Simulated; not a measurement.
# Timings for NaSi2P3: PBE and r²SCAN

The system is a crystal of composition NaSi2P3. A run at the r²SCAN level (6 atoms, 12×12×4 k mesh) finished in 13 s, on 1 thread of an Intel Xeon 6975P-C (Granite Rapids). Every run below took under a minute.

Cell: 6 atoms, space group P-3m1, edges of 3.484, 3.484 and 9.994 Å, angles of 90°, 90° and 120°, 17.51 Å³ per atom. Single points with forces and stress, computed with an electronic-structure code. Settings: a 12×12×4 k mesh; no spin polarisation. Each one ran with 1 thread of an Intel Xeon 6975P-C (Granite Rapids).

| Method | Basis | Gap (eV) | Pressure (GPa) | Largest force (eV/Å) | Wall time | Notes |
| --- | --- | --- | --- | --- | --- | --- |
| PBE | PAW, 420 eV | none | 0.0 | 0.000 | 57 s | also bands on a path, DOS, Bader charges, populations and fields on a grid |
| r²SCAN | PAW, 500 eV | none | −1.1 | 0.184 | 13 s |  |

No cost ratio is given, since the runs differ in settings.

Starting cell: 6 atoms, space group P-3m1, edges of 3.459, 3.459 and 9.839 Å, angles of 90°, 90° and 120°, 16.99 Å³ per atom. Relaxation of cell and atoms, run with an electronic-structure code. Settings: plane waves to 500 eV with PAW; a 12×12×2 k mesh; no spin polarisation. r²SCAN+rVV10 took 48 s on 2 threads of an Arm Neoverse V2. Result: relaxed volume 17.14 Å³/atom, no gap.

The r²SCAN run was launched with `dft run input.yaml --threads 1 --pin off --max-ram 2560MiB --backend cpu --events-out ev --progress --plain --runs-dir out`.

Each time is the wall time of a single run on a shared host, where other jobs can slow it. The program was a development build of December 2026, and later builds may differ in speed. The results hold for the settings shown, and need not be converged.
